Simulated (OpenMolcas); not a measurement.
Timings for LiHO: PBE, CCSD(T) and more

LiHO (SMILES [Li][OH]) has 3 atoms, and is taken here as neutral and with spin multiplicity 3, which need not be its ground state. A run at the CCSD(T)/STO-3G level (11 basis functions) finished in 2.6 s in OpenMolcas, on 1 thread of an Arm Neoverse V2. Every run below took under ten seconds.

Neighbour distances: Li–O 1.52 Å, O–H 0.95 Å. Single points, run with OpenMolcas 26.06. Settings: STO-3G (11 functions). Each one ran with 1 thread of an Arm Neoverse V2.

Method   Energy (hartree)  Dipole (D)  Wall time  Notes
PBE      −81.95528         5.83        4.5 s      unrestricted
SVWN5    −81.35118         5.84        4.8 s      unrestricted
r²SCAN   −82.03397         5.97        5.7 s      unrestricted
HF       −81.70517         6.07        1.6 s      unrestricted
B3LYP    −82.07087         5.86        4.8 s      unrestricted
M06-2X   −82.06237         5.78        5.4 s      unrestricted
PBE0     −81.98029         5.90        4.2 s      unrestricted
CCSD(T)  −81.73870         –           2.6 s      1 frozen orbital; restricted open-shell

At the same numerical settings on the same kind of machine, r²SCAN took about 1.3 times as long as PBE, and PBE0 about as long. No ratio to PBE is drawn for CCSD(T), since the runs differ in settings.

The CCSD(T) run was launched with:
    pymolcas test.inp > test.log

Each time is the wall time of a single run on a host shared with other jobs, which makes it rough. Results belong to these settings; their convergence is not shown here.
